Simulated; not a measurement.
How long does PBE0 take for CH3O3Re?

CH3O3Re has 8 atoms, and is taken here with a charge of −1 and with spin multiplicity 2. A run at the PBE0-D4/def2-TZVPD level (227 basis functions) needed 18 s, on 4 threads of an Arm Neoverse V1, building on an earlier run. Every run below took under a minute.

Neighbour distances: Re–O 1.70 Å, Re–C 2.07 Å, C–H 1.10 Å. Single points, computed with an electronic-structure code. Settings: def2-TZVPD (227 functions); unrestricted; no search from other starts; core potential; started from an earlier run. Each one ran with 4 threads of an Arm Neoverse V1.

Method     Energy (hartree)  Wall time
PBE-D4     −343.94113        14 s
r²SCAN-D4  −344.07465        27 s
PBE0-D4    −343.85036        18 s

No ratio to PBE-D4 is drawn for r²SCAN-D4 or PBE0-D4, because of a start from an earlier run. The highest filled level lies above zero in at least one run, where the extra charge is then held only by the finite basis.

The PBE0-D4 run was launched with:
    dft run in.yaml --threads 4 --pin off --events-out ev --progress --plain --max-ram 3916MiB

Times are wall-clock times, each measured once on a shared host, where other jobs can slow it. The times of the program are those of a development build of December 2026. Results belong to these settings; their convergence is not shown here.
